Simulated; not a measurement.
Al15GeN16H: results and run times by method

The system is a supercell of composition Al15GeN16H with a charge of +1 per cell. A run at the HSE06 level (33 atoms, 1×1×1 shifted k mesh) finished in 8.9 s, on one NVIDIA H100 GPU and 4 threads of an AMD EPYC 7R13 (Zen 3). Every run below took under a minute.

Cell: 33 atoms, edges of 6.228, 6.228 and 9.967 Å, angles of 90°, 90° and 120°, 10.14 Å³ per atom. Single points with forces, populations and analysis of states, run with an electronic-structure code. Settings: a 1×1×1 shifted k mesh; spin-polarised; symmetry off.

Method  Basis        Gap (eV)  Largest force (eV/Å)  Net moment (μB)  Wall time  Hardware
r²SCAN  PAW, 500 eV  2.03      0.080                 1.00             21 s       4 threads, AMD EPYC 7R13 (Zen 3)
HSE06   PAW, 420 eV  2.78      0.170                 1.00             8.9 s      1 × NVIDIA H100 + 4 threads, AMD EPYC 7R13 (Zen 3)

No cost ratio is given, since the runs differ in hardware and settings.

The HSE06 run was launched with:
    dft run in.yaml --threads 4 --pin off --max-ram 42750MiB --runs-dir r --events-out ev --progress --plain --backend cuda --devices 0, --max-vram 37GiB

Each time is the wall time of a single run on a shared host, where other jobs can slow it. Other jobs may have used the GPU too. The program was a development build of December 2026, and later builds may differ in speed. With spin, its times can include a search for a lower state. Gaps lie between the cell's highest filled and lowest empty level on the k mesh. The 1×1×1 mesh is coarse, and a denser one would cost more. Results belong to these settings; their convergence is not shown here.
